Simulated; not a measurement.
# How long does CCSD(T) take for CLiO3?

CLiO3 has 5 atoms, and is taken here with a charge of −1 and with spin multiplicity 3, which need not be its ground state. A run at the CCSD(T)/def2-SVPD level (101 basis functions) needed 2.4 min, on 1 thread of an AMD EPYC (Zen 3). Every run below took under five minutes.

Neighbour distances: C–O 1.26 to 1.29 Å, Li–O 2.04 Å, Li–C 2.32 Å. Single points, run with an electronic-structure code. Settings: unrestricted. Each one ran with 1 thread of an AMD EPYC (Zen 3).

| Method | Basis | Energy (hartree) | Correlation energy (hartree) | Wall time | Notes |
| --- | --- | --- | --- | --- | --- |
| PBE0 | def2-TZVPD (174 functions) | −271.16759 | – | 18 s | also forces |
| MP2 | def2-TZVPPD (179 functions) | −270.92718 | −0.84141 | 55 s | 4 frozen orbitals |
| CCSD(T) | def2-SVPD (101 functions) | −270.48999 | −0.71123 | 2.4 min | 4 frozen orbitals |

No ratio to PBE0/def2-TZVPD is drawn for MP2/def2-TZVPPD or CCSD(T)/def2-SVPD, since the runs differ in settings. The highest filled level lies above zero in at least one run, where the extra charge is then held only by the finite basis. The T1 diagnostic reaches 0.047, so coupled cluster is less dependable here than usual.

The CCSD(T)/def2-SVPD run was launched with `dft run input.yaml --threads 1 --pin off --max-ram 2610MiB --events-out events.jsonl --progress --plain --runs-dir runs`.

Each time is the wall time of a single run on a shared host, where other jobs can slow it. The program was a development build of December 2026, and later builds may differ in speed. Unless noted, its times include a search for a lower state from other starts. The results hold for the settings shown, and need not be converged.
